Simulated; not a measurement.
# CH4AlGe: results and run times by method

CH4AlGe (SMILES [CH2][Al+][GeH2-]) has 7 atoms, and is taken here as neutral and with spin multiplicity 2. A run at the r²SCAN-D4/def2-SVP level (84 basis functions) needed 9.9 s, on 1 thread of an AMD EPYC (Zen 3). Every run below took under a minute.

Neighbour distances: Al–Ge 2.39 Å, Al–C 1.91 Å, Ge–H 1.62 to 1.63 Å, C–H 1.10 Å. Single points, run with an electronic-structure code. Settings: unrestricted. Each run used 1 thread of an AMD EPYC (Zen 3).

| Method | Basis | Energy (hartree) | Wall time | Notes |
| --- | --- | --- | --- | --- |
| r²SCAN-D4 | def2-SVP (84 functions) | −2359.41134 | 9.9 s | no search from other starts |
| HF | STO-3G (36 functions) | −2330.36128 | 1.3 s |  |

No ratio is drawn from the two times, since the runs differ in settings.

The r²SCAN-D4/def2-SVP run was launched with `dft run input.yaml --threads 1 --pin off --max-ram 2610MiB --events-out events.jsonl --progress --plain --runs-dir runs`.

Each time is the wall time of a single run on a shared host, where other jobs can slow it. The program was a development build of December 2026, and later builds may differ in speed. Unless noted, its times include a search for a lower state from other starts. The results hold for the settings shown, and need not be converged.
